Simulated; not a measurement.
# Sn3H4 at 6 levels of theory: results, times and hardware

Sn3H4 has 7 atoms, and is taken here as neutral and with spin multiplicity 1. A run at the CCSD(T)/def2-TZVP level (174 basis functions) needed 82 s, on 4 threads of an Arm Neoverse V2, building on an earlier run. Every run below took under five minutes.

Neighbour distances: Sn–Sn 2.80 to 2.90 Å, Sn–H 1.75 to 2.05 Å. Single points, computed with an electronic-structure code. Settings: def2-TZVP (174 functions); no search from other starts; core potential; started from an earlier run. Hardware for each run: 4 threads of an Arm Neoverse V2.
- LDA: 0.80 s; energy −644.26465 hartree, HOMO–LUMO gap 1.74 eV
- PBE-D4 (also forces): 1.6 s; energy −645.29653 hartree, HOMO–LUMO gap 1.79 eV, dipole 1.45 D
- r²SCAN-D4: 3.1 s; energy −645.53597 hartree, HOMO–LUMO gap 2.04 eV
- HSE06-D4: 2.3 s; energy −645.31031 hartree, HOMO–LUMO gap 2.45 eV
- PBE0-D4: 2.2 s; energy −645.31508 hartree, HOMO–LUMO gap 3.17 eV
- CCSD(T) (12 frozen orbitals): 82 s; energy −643.33557 hartree, correlation energy −0.99167 hartree

No ratio to PBE-D4 is drawn for the higher levels, since the runs differ in settings.

The CCSD(T) run was launched with `dft run in.yaml --threads 4 --pin off --events-out ev --progress --plain --max-ram 3916MiB`.

Each time is the wall time of a single run on a shared host, where other jobs can slow it. The times of the program are those of a development build of December 2026. Results belong to these settings; their convergence is not shown here.
